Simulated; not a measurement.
# What PBE and PBE0 cost for Li3Al3

Li3Al3 has 6 atoms, and is taken here with a charge of −1 and with spin multiplicity 2. A run at the PBE0-D4/def2-TZVPD level (180 basis functions) needed 17 s, on 4 threads of an Arm Neoverse V1, building on an earlier run. Every run below took under a minute.

Neighbour distances: Al–Al 2.52 to 2.58 Å, Li–Al 2.66 to 2.89 Å. Single points, run with an electronic-structure code. Settings: def2-TZVPD (180 functions); unrestricted; no search from other starts; started from an earlier run. Each run used 4 threads of an Arm Neoverse V1.

| Method | Energy (hartree) | Wall time |
| --- | --- | --- |
| PBE-D4 | −749.43792 | 11 s |
| r²SCAN-D4 | −749.79697 | 27 s |
| PBE0-D4 | −749.50003 | 17 s |

No ratio to PBE-D4 is drawn for r²SCAN-D4 or PBE0-D4, because of a start from an earlier run. The highest filled level lies above zero in at least one run, where the extra charge is then held only by the finite basis. ⟨S²⟩ of the unrestricted determinant reaches 1.31, against 0.75 for a pure spin state.

The PBE0-D4 run was launched with `dft run in.yaml --threads 4 --pin off --events-out ev --progress --plain --max-ram 3916MiB`.

Each time is the wall time of a single run on a shared host, where other jobs can slow it. The program was a development build of December 2026, and later builds may differ in speed. Results belong to these settings; their convergence is not shown here.
